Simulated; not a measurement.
# The cost of calculations on HCl

HCl has 2 atoms, and is taken here with a charge of +1 and with spin multiplicity 4, which need not be its ground state. A run at the CCSD(T)/def2-QZVPP level (100 basis functions) took 1.4 s, on 4 threads of an Arm Neoverse V2. Every run below took under ten seconds.

Neighbour distances: Cl–H 1.32 Å. Single points, run with an electronic-structure code.

| Method | Basis | Energy (hartree) | Correlation energy (hartree) | Wall time | Hardware | Notes |
| --- | --- | --- | --- | --- | --- | --- |
| PBE | cc-pVDZ (23 functions) | −459.83610 | – | 0.30 s | 1 thread, Intel Xeon at 2.6 GHz | unrestricted |
| r²SCAN | cc-pVDZ (23 functions) | −459.99335 | – | 0.66 s | 1 thread, Intel Xeon at 2.6 GHz | unrestricted |
| HF | cc-pVDZ (23 functions) | −459.37451 | – | 0.12 s | 1 thread, Intel Xeon at 2.6 GHz | unrestricted |
| B3LYP | cc-pVDZ (23 functions) | −460.04063 | – | 0.39 s | 1 thread, Intel Xeon at 2.6 GHz | unrestricted |
| PBE0 | cc-pVDZ (23 functions) | −459.87592 | – | 0.39 s | 1 thread, Intel Xeon at 2.6 GHz | unrestricted |
| ωB97M-V | cc-pVDZ (23 functions) | −459.99206 | – | 1.3 s | 1 thread, Intel Xeon at 2.6 GHz | unrestricted |
| B2PLYP | cc-pVDZ (23 functions) | −459.88456 | – | 0.39 s | 1 thread, Intel Xeon at 2.6 GHz | 5 frozen orbitals; unrestricted |
| MP2 | cc-pVDZ (23 functions) | −459.47333 | −0.09882 | 0.12 s | 1 thread, Intel Xeon at 2.6 GHz | 5 frozen orbitals; unrestricted |
| RPA@PBE | cc-pVDZ (23 functions) | −459.56435 | −0.19618 | 0.33 s | 1 thread, Intel Xeon at 2.6 GHz | 5 frozen orbitals; unrestricted |
| FIC-NEVPT4(SD)(7,5) | def2-SVPD (35 functions) | −459.35946 | – | 0.48 s | 1 thread, Intel Xeon at 2.6 GHz | frozen core; restricted open-shell |
| CCSD(T) | cc-pVDZ (23 functions) | −459.49657 | −0.12206 | 0.36 s | 1 thread, Intel Xeon at 2.6 GHz | 5 frozen orbitals; unrestricted |
| CCSD(T) | def2-QZVPP (100 functions) | −459.59735 | −0.18276 | 1.4 s | 4 threads, Arm Neoverse V2 | 5 frozen orbitals; unrestricted |
| CCSDT(Q) | cc-pVDZ (23 functions) | −459.49698 | −0.12247 | 1.5 s | 1 thread, Intel Xeon at 2.6 GHz | 5 frozen orbitals; unrestricted |
| CCSDTQ | cc-pVDZ (23 functions) | −459.49700 | −0.12249 | 9.5 s | 1 thread, Intel Xeon at 2.6 GHz | 5 frozen orbitals; unrestricted |
| full CI | cc-pVDZ (23 functions) | −459.49698 | – | 3.3 s | 1 thread, Intel Xeon at 2.6 GHz | 5 frozen orbitals; restricted open-shell |

No ratio to PBE/cc-pVDZ is drawn for the higher levels, because of different hardware or settings or searches for a lower state. CCSDTQ/cc-pVDZ lies 0.43 millihartree below CCSD(T)/cc-pVDZ.

The CCSD(T)/def2-QZVPP run was launched with `dft run in.yaml --threads 4 --pin off --events-out ev --progress --plain --max-ram 9574MiB`.

Each time is the wall time of a single run on a host shared with other jobs, which makes it rough. The program was a development build of December 2026, and later builds may differ in speed. Unless noted, its times include a search for a lower state from other starts. The results hold for the settings shown, and need not be converged.
